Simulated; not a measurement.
# What PBEsol and HSE06 cost for Si54HO108

The system is a supercell of composition Si54HO108 with a charge of +1 per cell. A run at the HSE06 level (163 atoms, 1×1×1 shifted k mesh) needed 2.0 min, on one NVIDIA GB300 GPU and 8 threads of an Arm Neoverse V2. Every run below took under five minutes.

Cell: 163 atoms, edges of 14.852, 14.852 and 10.886 Å, angles of 90°, 90° and 120°, 12.76 Å³ per atom. Single point with forces, populations and analysis of states, computed with an electronic-structure code. Settings: plane waves to 420 eV with PAW; a 1×1×1 shifted k mesh; no spin polarisation; symmetry off. HSE06 took 2.0 min on one NVIDIA GB300 GPU and 8 threads of an Arm Neoverse V2. Result: gap 7.81 eV, largest force 0.793 eV/Å.

The forces show that the atoms are well away from equilibrium.

Starting cell: 163 atoms, edges of 14.852, 14.852 and 10.886 Å, angles of 90°, 90° and 120°, 12.76 Å³ per atom. Its atoms' positions may differ from those above. Relaxation of the atoms, run with an electronic-structure code. Further output: populations. Settings: plane waves to 420 eV with PAW; a 1×1×1 shifted k mesh; no spin polarisation; symmetry off. PBEsol took 50 s on one NVIDIA GB300 GPU and 8 threads of an Arm Neoverse V2. Result: gap 5.84 eV.

The HSE06 run was launched with `dft run in.yaml --threads 8 --pin off --max-ram 118750MiB --runs-dir r --events-out ev --progress --plain --backend cuda --devices 0,`.

Times are wall-clock times, each measured once on a host shared with other jobs, which makes it rough. Other jobs may have used the GPU too. The times of the program are those of a development build of December 2026. Gaps lie between the cell's highest filled and lowest empty level on the k mesh. Results belong to these settings; their convergence is not shown here.
